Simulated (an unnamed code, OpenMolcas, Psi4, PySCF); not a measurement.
How long does CCSD(T) take for H2Se?

H2Se has 3 atoms, and is taken here with a charge of −1 and with spin multiplicity 2. A run at the CCSD(T)/def2-TZVPPD level (91 basis functions) needed 40 s in the unnamed code, on 1 thread of an Arm Neoverse V1.

Neighbour distances: Se–H 1.47 Å. Single points, run with the unnamed code. Settings: unrestricted. Each run used 1 thread of an Arm Neoverse V1.

Method    Basis                       Energy (hartree)  Correlation energy (hartree)  Wall time  Notes
PBE       def2-TZVPPD (91 functions)  −2402.34856       –                             43 s
SVWN5     def2-TZVPPD (91 functions)  −2399.28645       –                             12 s
r²SCAN    def2-TZVPPD (91 functions)  −2402.69727       –                             1.7 min
HF        def2-TZVPPD (91 functions)  −2400.94491       –                             12 s
B3LYP     def2-TZVPPD (91 functions)  −2402.75411       –                             60 s
HSE06     def2-TZVPPD (91 functions)  −2402.42672       –                             64 s
PBE0      def2-TZVPPD (91 functions)  −2402.42391       –                             57 s
B2PLYP    def2-TZVPPD (91 functions)  −2402.32683       –                             54 s       9 frozen orbitals
MP2       def2-TZVPPD (91 functions)  −2401.24659       −0.30168                      20 s       9 frozen orbitals
RPA@PBE   def2-TZVPPD (91 functions)  −2401.41477       −0.49059                      68 s       9 frozen orbitals
CCSD(T)   def2-TZVPPD (91 functions)  −2401.27303       −0.32812                      40 s       9 frozen orbitals
CCSDT     STO-3G (20 functions)       −2374.35471       −0.02961                      0.38 s     9 frozen orbitals
CCSDT(Q)  STO-3G (20 functions)       −2374.35471       −0.02961                      0.59 s     9 frozen orbitals
CCSDTQ    STO-3G (20 functions)       −2374.35471       −0.02961                      7.5 s      9 frozen orbitals
full CI   STO-3G (20 functions)       −2374.35471       –                             0.16 s     9 frozen orbitals

No ratio to PBE/def2-TZVPPD is drawn for the higher levels, because of different settings or searches for a lower state. The highest filled level lies above zero in at least one run, where the extra charge is then held only by the finite basis. MP2/def2-TZVPPD gives 92 % of the correlation energy of CCSD(T)/def2-TZVPPD. The T1 diagnostic reaches 0.062, so coupled cluster is less dependable here than usual.

The geometry is the same as above. Single points, run with Psi4 1.11. Settings: def2-TZVPPD (91 functions); unrestricted. Each one ran with 1 thread of an Intel Xeon at 2.5 GHz (Skylake/Cascade Lake).

Method   Energy (hartree)  Correlation energy (hartree)  Notes
PBE      −2402.34856       –
r²SCAN   −2402.69685       –                             also forces
HF       −2400.90862       –                             also forces
HSE06    −2402.40433       –
B2PLYP   −2402.31581       –                             9 frozen orbitals; density fitting for correlation
MP2      −2401.21510       −0.30647                      9 frozen orbitals
MP3      −2401.22388       −0.31525                      9 frozen orbitals
CCSD(T)  −2401.23910       −0.33047                      9 frozen orbitals

No ratio to PBE is drawn for the higher levels, since the runs differ in settings. The highest filled level lies above zero in at least one run, where the extra charge is then held only by the finite basis. MP2 gives 93 % of the correlation energy of CCSD(T). A busy host probably lengthened the runs of MP2 and CCSD(T).

The geometry is the same as above. Single points, run with PySCF 2.14.0. Settings: def2-TZVPPD (91 functions); unrestricted. Each one ran with 1 thread of an Arm Neoverse V2.

Method   Energy (hartree)  Correlation energy (hartree)  Notes
PBE      −2402.34856       –
r²SCAN   −2402.69727       –
PBE0     −2402.41687       –
B2PLYP   −2402.32683       –                             9 frozen orbitals
CCSD(T)  −2401.27303       −0.32812                      9 frozen orbitals

The highest filled level lies above zero in at least one run, where the extra charge is then held only by the finite basis. The T1 diagnostic reaches 0.062, so coupled cluster is less dependable here than usual.

The geometry is the same as above. Single points, computed with OpenMolcas 26.06. Settings: def2-TZVPPD (91 functions); unrestricted. Each run used 1 thread of an Intel Xeon Platinum 8488C (Sapphire Rapids).

Method  Energy (hartree)
PBE     −2402.34856
r²SCAN  −2402.69710
HF      −2400.94129
PBE0    −2402.42391

The highest filled level lies above zero in at least one run, where the extra charge is then held only by the finite basis.

The CCSD(T)/def2-TZVPPD (unnamed code) run was launched with:
    dft run molecule.yaml --threads 1 --pin off --max-ram 3480MiB --events-out events.jsonl --progress --plain --runs-dir runs

Times are wall-clock times, each measured once on a host shared with other jobs, which makes it rough. The unnamed code was a development build of December 2026, and later builds may differ in speed. Unless noted, its times include a search for a lower state from other starts. Results belong to these settings; their convergence is not shown here.
